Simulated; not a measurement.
What ωB97X-V and B3LYP cost for GeSiH5OF

GeSiH5OF (SMILES [OH][GeH]([F])[SiH3]) has 9 atoms, and is taken here as neutral and with spin multiplicity 3, which need not be its ground state. A run at the B3LYP-D3(BJ)-ATM/ANO-RCC-VTZP level (207 basis functions) finished in 4.0 min, on 4 threads of an Arm Neoverse V1. Every run below took under five minutes.

Neighbour distances include: Ge–Si 2.38 Å, Ge–F 1.75 Å, Ge–O 1.77 Å, Ge–H 1.54 Å. Single points, computed with an electronic-structure code. Hardware for each run: 4 threads of an Arm Neoverse V1.

Method            Basis                         Energy (hartree)  Dipole (D)  Wall time  Notes
B3LYP-D3(BJ)-ATM  ANO-RCC-VTZP (207 functions)  −2567.15655       2.06        4.0 min    unrestricted; also forces
ωB97X-V           aug-pcseg-2 (316 functions)   −2544.23240       –           2.2 min    restricted open-shell

No ratio is drawn from the two times, since the runs differ in settings.

The B3LYP-D3(BJ)-ATM/ANO-RCC-VTZP run was launched with:
    dft run in.yaml --threads 4 --pin off --events-out ev --progress --plain --max-ram 10444MiB

Each time is the wall time of a single run on a host shared with other jobs, which makes it rough. The program was a development build of December 2026, and later builds may differ in speed. Unless noted, its times include a search for a lower state from other starts. Results belong to these settings; their convergence is not shown here.
